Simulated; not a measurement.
# What PBE and RPA@PBE cost for C10H8AlCl2

C10H8AlCl2 has 21 atoms, and is taken here with a charge of +1 and with spin multiplicity 1. A run at the RPA@PBE/def2-SVP level (234 basis functions) finished in 14 s, on 4 threads of an Arm Neoverse V2, building on an earlier run. Every run below took under five minutes.

Neighbour distances: C–Cl 1.72 Å, Al–C 2.15 to 2.21 Å, C–C 1.44 Å, C–H 1.10 Å. Single points, computed with an electronic-structure code. Settings: no search from other starts. Each run used 4 threads of an Arm Neoverse V2.

| Method | Basis | Energy (hartree) | Correlation energy (hartree) | HOMO–LUMO gap (eV) | Wall time | Notes |
| --- | --- | --- | --- | --- | --- | --- |
| PBE-D4 | def2-SVP (234 functions) | −1546.85733 | – | 4.32 | 5.5 s | started from an earlier run |
| r²SCAN-D4 | def2-TZVP (469 functions) | −1548.34855 | – | 4.79 | 26 s | started from an earlier run |
| HF | STO-3G (85 functions) | −1526.66663 | – | 12.59 | 0.70 s |  |
| PBE0-D4 | def2-SVP (234 functions) | −1546.99371 | – | 6.29 | 11 s | started from an earlier run |
| ωB97M-V | STO-3G (85 functions) | −1531.00303 | – | – | 92 s | also forces |
| MP2 | def2-SVP (234 functions) | −1545.01112 | −1.65783 | – | 9.0 s | 25 frozen orbitals; started from an earlier run |
| RPA@PBE | def2-SVP (234 functions) | −1545.83095 | −2.56640 | – | 14 s | 25 frozen orbitals; started from an earlier run |

No ratio to PBE-D4/def2-SVP is drawn for the higher levels, because of different settings or a start from an earlier run.

The RPA@PBE/def2-SVP run was launched with `dft run in.yaml --threads 4 --pin off --events-out ev --progress --plain --max-ram 6963MiB`.

Each time is the wall time of a single run on a shared host, where other jobs can slow it. The program was a development build of December 2026, and later builds may differ in speed. Results belong to these settings; their convergence is not shown here.
